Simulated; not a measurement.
How long does CCSD(T) take for C3H11NSSi?

C3H11NSSi (SMILES CC[SiH](N)SC) has 17 atoms, and is taken here as neutral and with spin multiplicity 1. A run at the CCSD(T)/def2-SVP level (147 basis functions) finished in 27 s, on 4 threads of an Arm Neoverse V1. Every run below took under a minute.

Neighbour distances include: Si–S 2.15 Å, C–S 1.83 Å, Si–N 1.73 Å, Si–C 1.88 Å. Single points, computed with an electronic-structure code. Each run used 4 threads of an Arm Neoverse V1.

Method   Basis                       Energy (hartree)  Correlation energy (hartree)  Wall time  Notes
MP2      def2-TZVPP (362 functions)  −862.13378        −1.05041                      11 s       14 frozen orbitals
CCSD(T)  def2-SVP (147 functions)    −861.58435        −0.94374                      27 s       14 frozen orbitals

No cost ratio is given, since the runs differ in settings.

Another geometry was used too. Neighbour distances include: Si–S 2.16 Å, C–S 1.82 Å, Si–N 1.72 Å, Si–C 1.90 Å. Single point, computed with an electronic-structure code. Settings: def2-SVP (147 functions); no search from other starts. r²SCAN-D4 took 2.1 s on 4 threads of an Arm Neoverse V1. Result: energy −862.93414 hartree.

The CCSD(T)/def2-SVP run was launched with:
    dft run input.yaml --threads 4 --pin off --max-ram 7830MiB --events-out events.jsonl --progress --plain --runs-dir runs

Each time is the wall time of a single run on a shared host, where other jobs can slow it. The program was a development build of December 2026, and later builds may differ in speed. Unless noted, its times include a search for a lower state from other starts. The results hold for the settings shown, and need not be converged.
